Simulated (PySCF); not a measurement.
# How long does PBE0 take for C7H12O2?

C7H12O2 (SMILES COC(C)=C(C)C(C)=O) has 21 atoms, and is taken here as neutral and with spin multiplicity 1. An NMR calculation at the PBE0/6-31G* level (150 basis functions) needed 39 s in PySCF, on 1 thread of an Arm Neoverse N1.

Neighbour distances: C–O 1.22 to 1.41 Å, C–C 1.35 to 1.51 Å, C–H 1.08 to 1.09 Å. NMR calculation, run with PySCF 2.14.0 (with in-house routines). Settings: 6-31G* (150 functions); density fitting. PBE0 took 39 s on 1 thread of an Arm Neoverse N1. Result: mean C shielding 115.3 ppm, mean H shielding 29.87 ppm, HOMO–LUMO gap 5.69 eV.

Another geometry was used too. Neighbour distances: C–O 1.21 to 1.42 Å, C–C 1.35 to 1.52 Å, C–H 1.09 to 1.10 Å. NMR calculation, computed with PySCF 2.14.0 (with in-house routines). Settings: 6-31G* (150 functions); density fitting. LC-ωPBE took 72 s on 1 thread of an Arm Neoverse N1. Result: mean C shielding 118.0 ppm, mean H shielding 29.93 ppm, HOMO–LUMO gap 10.47 eV.

Times are wall-clock times, each measured once on a host shared with other jobs, which makes it rough. The results hold for the settings shown, and need not be converged.
